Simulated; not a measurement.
# The cost of calculations on CH3OSi

CH3OSi has 6 atoms, and is taken here with a charge of +1 and with spin multiplicity 1. A run at the CCSD(T)/def2-TZVPP level (146 basis functions) finished in 8.5 s, on 2 threads of an Arm Neoverse V2.

Neighbour distances include: Si–O 1.59 Å, Si–C 1.79 Å, C–O 1.53 Å, Si–H 1.48 Å. Single points, run with an electronic-structure code. Settings: def2-TZVPP (146 functions). Hardware for each run: 2 threads of an Arm Neoverse V2.
- PBE-D4: 0.95 s; energy −404.04158 hartree
- r²SCAN-D4: 2.1 s; energy −404.22784 hartree
- B3LYP-D4: 1.2 s; energy −404.34086 hartree
- PBE0-D4: 1.1 s; energy −404.06482 hartree, HOMO–LUMO gap 6.17 eV
- ωB97M-V: 4.1 s; energy −404.25548 hartree
- CCSD(T) (7 frozen orbitals): 8.5 s; energy −403.65345 hartree, correlation energy −0.53680 hartree

On like hardware and at like settings, ωB97M-V took about 2.0 times as long as r²SCAN-D4, and CCSD(T) about 4.1 times.

The CCSD(T) run was launched with `dft run in.yaml --threads 2 --pin off --events-out ev --progress --plain --max-ram 4352MiB`.

Times are wall-clock times, each measured once on a host shared with other jobs, which makes it rough. The times of the program are those of a development build of December 2026. Unless noted, its times include a search for a lower state from other starts. Results belong to these settings; their convergence is not shown here.
